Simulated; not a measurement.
CH4FO2Si at 11 levels of theory: results, times and hardware

CH4FO2Si (SMILES CO[SiH]([O])F) has 9 atoms, and is taken here as neutral and with spin multiplicity 2. A run at the CCSD(T)/def2-TZVPP level (222 basis functions) needed 12 min, on 4 threads of an Intel Xeon Platinum 8488C (Sapphire Rapids).

Neighbour distances include: Si–F 1.59 Å, Si–O 1.61 to 1.65 Å, C–O 1.41 Å, Si–H 1.48 Å. Single points, run with an electronic-structure code. Settings: unrestricted. Hardware for each run: 4 threads of an Intel Xeon Platinum 8488C (Sapphire Rapids).

Method     Basis                       Energy (hartree)  Correlation energy (hartree)  Dipole (D)  Wall time  Notes
BLYP-D4    def2-TZVPP (222 functions)  −580.46014        –                             –           4.8 s
revPBE-D4  def2-TZVPP (222 functions)  −580.35080        –                             –           4.8 s
B97M-V     def2-TZVPP (222 functions)  −580.34399        –                             –           17 s
r²SCAN-D4  def2-TZVPP (222 functions)  −580.33884        –                             2.53        9.5 s      also forces
BHLYP-D4   def2-TZVPP (222 functions)  −580.38544        –                             –           9.5 s
HSE06-D4   def2-TZVPP (222 functions)  −580.05506        –                             –           9.0 s
PBE0-D4    def2-TZVPP (222 functions)  −580.07497        –                             –           7.5 s
PBE-QIDH   def2-TZVPP (222 functions)  −579.95068        –                             –           9.5 s      9 frozen orbitals
MP2        def2-QZVPP (418 functions)  −579.60305        −1.03581                      –           72 s       9 frozen orbitals
RPA@PBE    def2-TZVPP (222 functions)  −580.00690        −1.54481                      –           10 s       9 frozen orbitals
CCSD(T)    def2-TZVPP (222 functions)  −579.56435        −1.02093                      –           12 min     9 frozen orbitals

No ratio to BLYP-D4/def2-TZVPP is drawn for the higher levels, because of different settings or searches for a lower state.

The CCSD(T)/def2-TZVPP run was launched with:
    dft run in.yaml --threads 4 --pin off --events-out ev --progress --plain --max-ram 10444MiB

Each time is the wall time of a single run on a shared host, where other jobs can slow it. The times of the program are those of a development build of December 2026. Unless noted, its times include a search for a lower state from other starts. The results hold for the settings shown, and need not be converged.
